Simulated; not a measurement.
# How long does MP2 take for BSi2F2?

BSi2F2 (SMILES FB1[Si]=[Si]1F) has 5 atoms, and is taken here as neutral and with spin multiplicity 2. A run at the MP2/def2-TZVPP level (177 basis functions) finished in 66 s, on 1 thread of an AMD EPYC (Zen 3). Every run below took under five minutes.

Neighbour distances: Si–Si 2.16 Å, Si–F 1.62 Å, B–Si 1.95 to 1.99 Å, B–F 1.31 Å. Single points, computed with an electronic-structure code. Settings: unrestricted. Each run used 1 thread of an AMD EPYC (Zen 3).
- PBE0 (def2-TZVPD, 203 functions; also forces): 44 s; energy −803.19225 hartree, dipole 0.83 D
- MP2 (def2-TZVPP, 177 functions; 13 frozen orbitals): 66 s; energy −802.33945 hartree, correlation energy −0.79458 hartree
- CCSD(T) (def2-SVP, 78 functions; 13 frozen orbitals): 36 s; energy −801.71377 hartree, correlation energy −0.66132 hartree

No ratio to PBE0/def2-TZVPD is drawn for MP2/def2-TZVPP or CCSD(T)/def2-SVP, since the runs differ in settings.

Another geometry was used too. Neighbour distances: Si–Si 2.24 Å, Si–F 1.66 Å, B–Si 1.91 to 1.94 Å, B–F 1.35 Å. Single point, computed with an electronic-structure code. Settings: def2-SVP (78 functions); unrestricted; no search from other starts. r²SCAN-D4 took 10 s on 1 thread of an AMD EPYC (Zen 3). Result: energy −803.02071 hartree.

The MP2/def2-TZVPP run was launched with `dft run input.yaml --threads 1 --pin off --max-ram 2610MiB --events-out events.jsonl --progress --plain --runs-dir runs`.

Each time is the wall time of a single run on a host shared with other jobs, which makes it rough. The times of the program are those of a development build of December 2026. Unless noted, its times include a search for a lower state from other starts. Results belong to these settings; their convergence is not shown here.
